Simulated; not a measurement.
The cost of calculations on C5H10Si

C5H10Si (SMILES C#CCCC[SiH3]) has 16 atoms, and is taken here as neutral and with spin multiplicity 1. A run at the CCSD(T)/def2-SVP level (138 basis functions) needed 26 s, on 2 threads of an Intel Xeon Platinum 8259CL (Cascade Lake). Every run below took under a minute.

Neighbour distances: Si–C 1.89 Å, C–C 1.21 to 1.53 Å, Si–H 1.50 Å, C–H 1.07 to 1.10 Å. Single points, run with an electronic-structure code. Each one ran with 2 threads of an Intel Xeon Platinum 8259CL (Cascade Lake).

Method   Basis                       Energy (hartree)  Correlation energy (hartree)  Wall time  Notes
MP2      def2-TZVPP (337 functions)  −485.06451        −0.95393                      15 s       10 frozen orbitals
CCSD(T)  def2-SVP (138 functions)    −484.68008        −0.88493                      26 s       10 frozen orbitals

No ratio is drawn from the two times, since the runs differ in settings.

Another geometry was used too. Neighbour distances: Si–C 1.90 Å, C–C 1.20 to 1.53 Å, Si–H 1.46 to 1.47 Å, C–H 1.05 to 1.09 Å. Single point, run with an electronic-structure code. Settings: def2-SVP (138 functions); no search from other starts. r²SCAN-D4 took 2.7 s on 2 threads of an Intel Xeon Platinum 8259CL (Cascade Lake). Result: energy −485.57605 hartree, HOMO–LUMO gap 7.11 eV.

The CCSD(T)/def2-SVP run was launched with:
    dft run input.yaml --threads 2 --pin off --max-ram 5220MiB --events-out events.jsonl --progress --plain --runs-dir runs

Times are wall-clock times, each measured once on a shared host, where other jobs can slow it. The times of the program are those of a development build of December 2026. Unless noted, its times include a search for a lower state from other starts. Results belong to these settings; their convergence is not shown here.
